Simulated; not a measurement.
# What PBE and r²SCAN cost for CsV2O5

The system is a crystal of composition CsV2O5. A run at the r²SCAN level (8 atoms, 6×6×6 k mesh) took 3.8 min, on 2 threads of an Arm Neoverse N1. Every run below took under five minutes.

Cell: 8 atoms, space group P6mm, edges of 5.890, 5.890 and 5.626 Å, angles of 90°, 90° and 120°, 21.13 Å³ per atom. Single points with forces, stress and populations, run with an electronic-structure code. Settings: spin-polarised.

| Method | Basis | k mesh | Gap (eV) | Pressure (GPa) | Largest force (eV/Å) | Net moment (μB) | Wall time | Hardware | Notes |
| --- | --- | --- | --- | --- | --- | --- | --- | --- | --- |
| PBE | PAW, 420 eV | 9×9×6 | none | −2.7 | 1.108 | 0.94 | 1.7 min | 1 thread, Arm Neoverse V2 |  |
| r²SCAN | PAW, 500 eV | 6×6×6 | none | −5.1 | 1.636 | 1.00 | 3.8 min | 2 threads, Arm Neoverse N1 | also Bader charges and fields on a grid |

No ratio is drawn from the two times, since the runs differ in hardware and settings. The forces show that the atoms are well away from equilibrium.

The r²SCAN run was launched with `dft run input.yaml --threads 2 --pin off --max-ram 4096MiB --backend cpu --events-out ev --progress --plain --runs-dir out`.

Each time is the wall time of a single run on a shared host, where other jobs can slow it. The times of the program are those of a development build of December 2026. With spin, its times can include a search for a lower state. Results belong to these settings; their convergence is not shown here.
